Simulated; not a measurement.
# What revPBE and PBE0 cost for HfHClF4

HfHClF4 has 7 atoms, and is taken here as neutral and with spin multiplicity 1. A geometry optimisation at the PBE0-D4/def2-SVP level (111 basis functions) took 24 s, on 2 threads of an Arm Neoverse V2. Every run below took under a minute.

Neighbour distances at the start: Hf–Cl 2.48 Å, Hf–F 1.89 Å, F–H 0.92 Å. No bond of normal length joins HfClF3 and HF, which come within 2.57 Å. Geometry optimisation, run with an electronic-structure code. Settings: def2-SVP (111 functions); core potential. PBE0-D4 took 24 s on 2 threads of an Arm Neoverse V2. Result: energy −907.54804 hartree, dipole 2.53 D.

Neighbour distances at the start: Hf–Cl 2.49 Å, Hf–F 1.91 Å, F–H 0.93 Å. No bond of normal length joins HfClF3 and HF, which come within 2.57 Å. Geometry optimisation, run with an electronic-structure code. Settings: def2-SVP (111 functions); core potential. revPBE took 26 s on 2 threads of an Arm Neoverse V1. Result: energy −907.91085 hartree, dipole 1.93 D.

The PBE0-D4 run was launched with `dft run input.yaml --threads 2 --pin off --max-ram 3072MiB --backend cpu --events-out ev --progress --plain --runs-dir out`.

Each time is the wall time of a single run on a shared host, where other jobs can slow it. The times of the program are those of a development build of December 2026. Unless noted, its times include a search for a lower state from other starts. Results belong to these settings; their convergence is not shown here.
